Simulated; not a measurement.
# What PBE and CCSD(T) cost for CrO3F

CrO3F has 5 atoms, and is taken here with a charge of −1 and with spin multiplicity 1. A run at the CCSD(T)/def2-TZVPD level (208 basis functions) finished in 2.9 min, on 4 threads of an Arm Neoverse V2, building on an earlier run. Every run below took under five minutes.

Neighbour distances: Cr–F 1.79 Å, Cr–O 1.61 Å. Single points, computed with an electronic-structure code. Settings: def2-TZVPD (208 functions); no search from other starts; started from an earlier run. Hardware for each run: 4 threads of an Arm Neoverse V2.

| Method | Energy (hartree) | Correlation energy (hartree) | HOMO–LUMO gap (eV) | Wall time | Notes |
| --- | --- | --- | --- | --- | --- |
| LDA | −1365.95330 | – | 2.96 | 1.1 s |  |
| PBE-D4 | −1369.85630 | – | 3.00 | 2.3 s | also forces |
| r²SCAN-D4 | −1370.19801 | – | 3.27 | 3.4 s |  |
| HF | −1367.30837 | – | 12.16 | 1.9 s |  |
| HSE06-D4 | −1369.72760 | – | 4.56 | 2.8 s |  |
| PBE0-D4 | −1369.74824 | – | 5.35 | 2.8 s |  |
| ωB97M-V | −1370.12842 | – | 9.71 | 8.5 s |  |
| PBE-QIDH | −1369.60463 | – | – | 5.5 s | 9 frozen orbitals |
| RPA@PBE | −1369.59022 | −2.40358 | – | 4.2 s | 9 frozen orbitals |
| CCSD(T) | −1369.05704 | −1.74865 | – | 2.9 min | 9 frozen orbitals |

No ratio to PBE-D4 is drawn for the higher levels, since the runs differ in settings.

The CCSD(T) run was launched with `dft run in.yaml --threads 4 --pin off --events-out ev --progress --plain --max-ram 3916MiB`.

Each time is the wall time of a single run on a host shared with other jobs, which makes it rough. The program was a development build of December 2026, and later builds may differ in speed. Results belong to these settings; their convergence is not shown here.
